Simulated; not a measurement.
# Timings for C8H20MoN2O2: PBE, PBE0 and more

C8H20MoN2O2 has 33 atoms, and is taken here as neutral and with spin multiplicity 3, which need not be its ground state. A run at the PBE0-D4/def2-SVP level (299 basis functions) needed 4.2 min, on 4 threads of an Intel Xeon Platinum 8488C (Sapphire Rapids). Every run below took under five minutes.

Neighbour distances include: Mo–O 1.71 Å, Mo–N 1.95 Å, C–N 1.48 Å, C–C 1.54 Å. Single points, run with an electronic-structure code. Settings: def2-SVP (299 functions); unrestricted; no search from other starts; core potential. Hardware for each run: 4 threads of an Intel Xeon Platinum 8488C (Sapphire Rapids).

| Method | Energy (hartree) | Wall time | Notes |
| --- | --- | --- | --- |
| PBE-D4 | −644.01441 | 28 s | started from an earlier run |
| r²SCAN-D4 | −644.38414 | 49 s | started from an earlier run |
| PBE0-D4 | −643.99703 | 4.2 min |  |

No ratio to PBE-D4 is drawn for r²SCAN-D4 or PBE0-D4, because of different settings or a start from an earlier run.

The PBE0-D4 run was launched with `dft run in.yaml --threads 4 --pin off --events-out ev --progress --plain --max-ram 6963MiB`.

Each time is the wall time of a single run on a host shared with other jobs, which makes it rough. The times of the program are those of a development build of December 2026. The results hold for the settings shown, and need not be converged.
